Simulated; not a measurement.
How long does CCSD(T) take for Si2O3?

Si2O3 has 5 atoms, and is taken here as neutral and with spin multiplicity 5, which need not be its ground state. A run at the CCSD(T)/def2-TZVPP level (177 basis functions) took 2.7 min, on 4 threads of an Arm Neoverse V1, building on an earlier run. Every run below took under five minutes.

Neighbour distances: Si–O 1.59 to 1.75 Å. Single points, run with an electronic-structure code. Settings: unrestricted; no search from other starts. Hardware for each run: 4 threads of an Arm Neoverse V1.

Method     Basis                       Energy (hartree)  Correlation energy (hartree)  Wall time  Notes
BLYP-D4    def2-TZVP (167 functions)   −804.65017        –                             2.4 s      started from an earlier run
PBE-D4     def2-TZVP (167 functions)   −804.13610        –                             2.4 s      started from an earlier run
B97M-V     def2-TZVP (167 functions)   −804.42018        –                             9.0 s      started from an earlier run
r²SCAN-D4  def2-TZVP (167 functions)   −804.50062        –                             5.5 s      started from an earlier run
HF         STO-3G (33 functions)       −792.53884        –                             0.20 s
PBE0-D4    def2-TZVP (167 functions)   −804.15896        –                             7.0 s      started from an earlier run
MP2        def2-TZVP (167 functions)   −803.30122        −0.79989                      2.9 s      13 frozen orbitals; started from an earlier run
CCSD(T)    def2-TZVPP (177 functions)  −803.36001        −0.85825                      2.7 min    13 frozen orbitals; started from an earlier run

No ratio to PBE-D4/def2-TZVP is drawn for the higher levels, because of different settings or a start from an earlier run. ⟨S²⟩ of the unrestricted determinant reaches 6.51, against 6.00 for a pure spin state. The T1 diagnostic reaches 0.051, so coupled cluster is less dependable here than usual.

The CCSD(T)/def2-TZVPP run was launched with:
    dft run in.yaml --threads 4 --pin off --events-out ev --progress --plain --max-ram 4787MiB

Each time is the wall time of a single run on a host shared with other jobs, which makes it rough. The program was a development build of December 2026, and later builds may differ in speed. Results belong to these settings; their convergence is not shown here.
